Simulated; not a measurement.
What PBE and CCSD(T) cost for C2H5BO3

C2H5BO3 has 11 atoms, and is taken here as neutral and with spin multiplicity 1. A run at the CCSD(T)/def2-TZVPP level (256 basis functions) finished in 3.5 min, on 4 threads of an Arm Neoverse V2. Every run below took under five minutes.

Neighbour distances include: C–O 1.24 to 1.49 Å, B–O 1.61 Å, B–C 1.64 Å, O–H 0.97 Å. Single points, computed with an electronic-structure code. Hardware for each run: 4 threads of an Arm Neoverse V2.

Method     Basis                       Energy (hartree)  Correlation energy (hartree)  HOMO–LUMO gap (eV)  Dipole (D)  Wall time  Notes
PBE-D4     def2-TZVPP (256 functions)  −329.52915        –                             5.02                3.18        2.3 s      also forces
r²SCAN-D4  def2-TZVPP (256 functions)  −329.72995        –                             5.62                3.17        4.0 s      also forces
PBE0-D4    def2-TZVPP (256 functions)  −329.53859        –                             7.57                –           2.4 s
ωB97M-V    def2-TZVPP (256 functions)  −329.79108        –                             11.51               3.14        9.0 s      also forces
ωB97X-V    def2-TZVPP (256 functions)  −329.79739        –                             12.14               –           6.5 s
B2PLYP     def2-TZVPP (256 functions)  −329.65819        –                             –                   –           4.5 s      6 frozen orbitals
MP2        def2-QZVPP (492 functions)  −329.30339        −1.20999                      –                   –           23 s       6 frozen orbitals
CCSD(T)    def2-TZVPP (256 functions)  −329.27677        −1.19816                      –                   –           3.5 min    6 frozen orbitals

With matching settings and hardware, r²SCAN-D4/def2-TZVPP took about 1.8 times as long as PBE-D4/def2-TZVPP, and ωB97M-V/def2-TZVPP about 4.0 times. No ratio to PBE-D4/def2-TZVPP is drawn for the other higher levels, since the runs differ in settings.

The CCSD(T)/def2-TZVPP run was launched with:
    dft run in.yaml --threads 4 --pin off --events-out ev --progress --plain --max-ram 10444MiB

Each time is the wall time of a single run on a shared host, where other jobs can slow it. The times of the program are those of a development build of December 2026. Unless noted, its times include a search for a lower state from other starts. Results belong to these settings; their convergence is not shown here.
